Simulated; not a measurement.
# How long does PBE0 take for Pb2H6O5?

Pb2H6O5 has 13 atoms, and is taken here with a charge of +1 and with spin multiplicity 2. A run at the PBE0-D4/def2-TZVP level (291 basis functions) finished in 38 s, on 4 threads of an Arm Neoverse V2. Every run below took under a minute.

Neighbour distances: Pb–Pb 3.37 Å, Pb–O 2.24 to 2.62 Å, O–H 0.97 to 0.99 Å. No bond of normal length joins Pb2H4O4 and H2O, which come within 1.86 Å. Single points, computed with an electronic-structure code. Settings: def2-TZVP (291 functions); unrestricted; no search from other starts; core potential. Each one ran with 4 threads of an Arm Neoverse V2.
- PBE-D4 (started from an earlier run): 18 s; energy −765.19761 hartree
- BHLYP-D4 (started from an earlier run): 54 s; energy −765.05092 hartree
- PBE0-D4: 38 s; energy −765.09286 hartree

No ratio to PBE-D4 is drawn for BHLYP-D4 or PBE0-D4, because of different settings or a start from an earlier run.

The PBE0-D4 run was launched with `dft run in.yaml --threads 4 --pin off --events-out ev --progress --plain --max-ram 8704MiB`.

Times are wall-clock times, each measured once on a shared host, where other jobs can slow it. The times of the program are those of a development build of December 2026. Results belong to these settings; their convergence is not shown here.
